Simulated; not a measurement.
# Pb3SnO8 at 2 levels of theory: results, times and hardware

The system is a periodic cell of composition Pb3SnO8. A run at the HSE06 level (72 atoms, 1×1×1 shifted k mesh) took 35 s, on one NVIDIA GB300 GPU and 8 threads of an Arm Neoverse V2.

Cell: 72 atoms, space group Amm2, edges of 9.895, 9.898 and 10.052 Å, angles of 90°, 13.67 Å³ per atom. Single point with forces, populations and analysis of states, run with an electronic-structure code. Settings: plane waves to 420 eV with PAW; a 1×1×1 shifted k mesh; no spin polarisation; symmetry off. HSE06 took 35 s on one NVIDIA GB300 GPU and 8 threads of an Arm Neoverse V2. Result: gap 1.92 eV, largest force 0.165 eV/Å.

At one k point in this cell, the results of HSE06 may be off.

Starting cell: 72 atoms, edges of 9.880, 9.880 and 10.081 Å, angles of 90°, 13.67 Å³ per atom. Relaxation of the atoms and part of the cell, computed with an electronic-structure code. Further output: populations. Settings: plane waves to 420 eV with PAW; a 1×1×1 shifted k mesh; no spin polarisation; symmetry off. PBEsol took 14 s on one NVIDIA GB300 GPU and 8 threads of an Arm Neoverse V2. Result: relaxed volume 13.67 Å³/atom, gap 0.63 eV.

The HSE06 run was launched with `dft run in.yaml --threads 8 --pin off --max-ram 118750MiB --runs-dir r --events-out ev --progress --plain --backend cuda --devices 0,`.

Times are wall-clock times, each measured once on a host shared with other jobs, which makes it rough. Other jobs may have used the GPU too. The times of the program are those of a development build of December 2026. Gaps are read on the k mesh, which can miss the band edges. The results hold for the settings shown, and need not be converged.
